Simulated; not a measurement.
# Timings for CH6InSi2: HF and r²SCAN

CH6InSi2 has 10 atoms, and is taken here with a charge of +1 and with spin multiplicity 1. A run at the r²SCAN-D4/def2-SVP level (106 basis functions) needed 2.1 s, on 2 threads of an Intel Xeon Platinum 8259CL (Cascade Lake). Every run below took under ten seconds.

Neighbour distances include: In–Si 3.14 Å, In–C 2.68 Å, Si–C 1.79 Å, Si–H 1.46 to 1.49 Å. Single points, run with an electronic-structure code. Each one ran with 2 threads of an Intel Xeon Platinum 8259CL (Cascade Lake).
- r²SCAN-D4 (def2-SVP, 106 functions; no search from other starts; core potential): 2.1 s; energy −810.26478 hartree, HOMO–LUMO gap 1.52 eV
- HF (STO-3G, 56 functions): 1.2 s; energy −6294.69037 hartree

No cost ratio is given, since the runs differ in settings.

The r²SCAN-D4/def2-SVP run was launched with `dft run input.yaml --threads 2 --pin off --max-ram 4350MiB --events-out events.jsonl --progress --plain --runs-dir runs`.

Times are wall-clock times, each measured once on a host shared with other jobs, which makes it rough. The program was a development build of December 2026, and later builds may differ in speed. Unless noted, its times include a search for a lower state from other starts. The results hold for the settings shown, and need not be converged.
